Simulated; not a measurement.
What HF and r²SCAN cost for CHF2KS

CHF2KS has 6 atoms, and is taken here as neutral and with spin multiplicity 1. A run at the r²SCAN-D4/def2-SVP level (89 basis functions) finished in 3.9 s, on 1 thread of an Arm Neoverse V2. Every run below took under ten seconds.

Neighbour distances include: K–F 2.18 Å, K–C 2.56 Å, C–S 1.81 Å, C–F 1.44 Å. Single points, computed with an electronic-structure code. Each one ran with 1 thread of an Arm Neoverse V2.

Method     Basis                    Energy (hartree)  Wall time  Notes
r²SCAN-D4  def2-SVP (89 functions)  −1235.91120       3.9 s      no search from other starts
HF         STO-3G (38 functions)    −1220.27821       0.24 s

No cost ratio is given, since the runs differ in settings.

The r²SCAN-D4/def2-SVP run was launched with:
    dft run input.yaml --threads 1 --pin off --max-ram 2610MiB --events-out events.jsonl --progress --plain --runs-dir runs

Times are wall-clock times, each measured once on a shared host, where other jobs can slow it. The program was a development build of December 2026, and later builds may differ in speed. Unless noted, its times include a search for a lower state from other starts. The results hold for the settings shown, and need not be converged.
